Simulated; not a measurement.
# What PBE and PBE0 cost for CH8OSn

CH8OSn has 11 atoms, and is taken here as neutral and with spin multiplicity 1. A geometry optimisation at the PBE0-D4/def2-SVP level (94 basis functions) needed 44 s, on 2 threads of an Arm Neoverse V2. Every run below took under a minute.

Neighbour distances at the start: C–O 1.40 Å, Sn–H 1.70 to 1.74 Å, O–H 0.98 Å, C–H 1.10 to 1.11 Å. No bond of normal length joins SnH4 and CH4O, which come within 1.86 Å. Geometry optimisation, computed with an electronic-structure code. Settings: def2-SVP (94 functions); core potential. PBE0-D4 took 44 s on 2 threads of an Arm Neoverse V2. Result: energy −332.16358 hartree, dipole 2.28 D.

Neighbour distances at the start: C–O 1.42 Å, Sn–H 1.71 to 1.73 Å, O–H 0.98 Å, C–H 1.11 to 1.12 Å. No bond of normal length joins SnH4 and CH4O, which come within 1.92 Å. Geometry optimisation, computed with an electronic-structure code. Settings: def2-SVP (94 functions); unrestricted; core potential. PBE took 37 s on 2 threads of an Arm Neoverse V2. Result: energy −332.13023 hartree, dipole 1.91 D.

The PBE0-D4 run was launched with `dft run input.yaml --threads 2 --pin off --max-ram 3072MiB --backend cpu --events-out ev --progress --plain --runs-dir out`.

Each time is the wall time of a single run on a host shared with other jobs, which makes it rough. The times of the program are those of a development build of December 2026. Unless noted, its times include a search for a lower state from other starts. The results hold for the settings shown, and need not be converged.
